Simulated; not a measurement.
# The cost of calculations on Si54O

The system is a supercell of composition Si54O with a charge of −1 per cell. A run at the HSE06 level (55 atoms, 1×1×1 shifted k mesh) needed 3.4 min, on 8 threads of an Intel Xeon Platinum 8375C (Ice Lake), building on an earlier run. Every run below took under five minutes.

Cell: 55 atoms, edges of 11.603 Å, angles of 60°, 20.08 Å³ per atom. Single points with forces, run with an electronic-structure code. Settings: spin-polarised; total moment held. Each one ran with 8 threads of an Intel Xeon Platinum 8375C (Ice Lake).
- r²SCAN (plane waves to 500 eV with PAW (an earlier set); 2×2×2 shifted mesh): 91 s; no gap, largest force 0.439 eV/Å, net moment 1.00 μB
- HSE06 (plane waves to 420 eV with PAW (an earlier set); 1×1×1 shifted mesh; started from an earlier run; also populations, field gradients and analysis of states): 3.4 min; gap 0.25 eV, largest force 0.386 eV/Å, net moment 1.00 μB

No ratio is drawn from the two times, since the runs differ in settings. At one k point in this cell, the results of HSE06 may be off.

The HSE06 run was launched with `dft run input.yaml --threads 8 --pin off --max-ram 18841MiB --backend cpu --events-out ev --progress --plain --runs-dir out`.

Times are wall-clock times, each measured once on a host shared with other jobs, which makes it rough. The program was a development build of December 2026, and later builds may differ in speed. With spin, its times can include a search for a lower state. Gaps lie between the cell's highest filled and lowest empty level on the k mesh. The results hold for the settings shown, and need not be converged.
